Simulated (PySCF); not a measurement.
# How long does CCSD(T) take for SiNH2I3?

SiNH2I3 has 7 atoms, and is taken here as neutral and with spin multiplicity 1. A run at the CCSD(T)/def2-SVP level (120 basis functions) took 3.0 min in PySCF, on 2 threads of an Intel Xeon Platinum 8488C (Sapphire Rapids).

Neighbour distances: Si–I 2.43 to 2.45 Å, Si–N 1.69 Å, N–H 1.01 Å. Single points, run with PySCF 2.14.0. Settings: density fitting; core potential. Each run used 2 threads of an Intel Xeon Platinum 8488C (Sapphire Rapids).

| Method | Basis | Energy (hartree) | Correlation energy (hartree) | HOMO–LUMO gap (eV) | Dipole (D) | Wall time | Notes |
| --- | --- | --- | --- | --- | --- | --- | --- |
| PBE-D4 | def2-TZVPP (251 functions) | −1238.53594 | – | 3.74 | 2.03 | 48 s |  |
| SVWN5 | def2-TZVPP (251 functions) | −1235.96412 | – | 3.66 | 2.10 | 36 s |  |
| r²SCAN-D4 | def2-TZVPP (251 functions) | −1239.07191 | – | 4.24 | 2.10 | 48 s |  |
| B3LYP-D4 | def2-TZVPP (251 functions) | −1239.09264 | – | 5.14 | 2.04 | 25 s |  |
| PBE0-D4 | def2-TZVPP (251 functions) | −1238.64346 | – | 5.62 | 2.06 | 23 s |  |
| ωB97M-V | def2-TZVPP (251 functions) | −1238.68658 | – | 9.49 | 2.08 | 1.7 min |  |
| B2PLYP | def2-TZVPP (251 functions) | −1238.10866 | – | – | – | 24 s | 18 frozen orbitals |
| MP2 | def2-TZVPP (251 functions) | −1236.54825 | −1.82096 | – | – | 9.6 s | 18 frozen orbitals |
| CCSD(T) | def2-SVP (120 functions) | −1235.18550 | −0.66602 | – | – | 3.0 min | 18 frozen orbitals |

At the same numerical settings on the same kind of machine, ωB97M-V/def2-TZVPP took about 2.1 times as long as PBE-D4/def2-TZVPP, B2PLYP/def2-TZVPP about 0.49 times and MP2/def2-TZVPP about 0.20 times. A ratio under one can come from fewer iterations or a quieter host. No ratio to PBE-D4/def2-TZVPP is drawn for CCSD(T)/def2-SVP, since the runs differ in settings.

The CCSD(T)/def2-SVP run was launched with `python input.py`.

Each time is the wall time of a single run on a host shared with other jobs, which makes it rough. The results hold for the settings shown, and need not be converged.
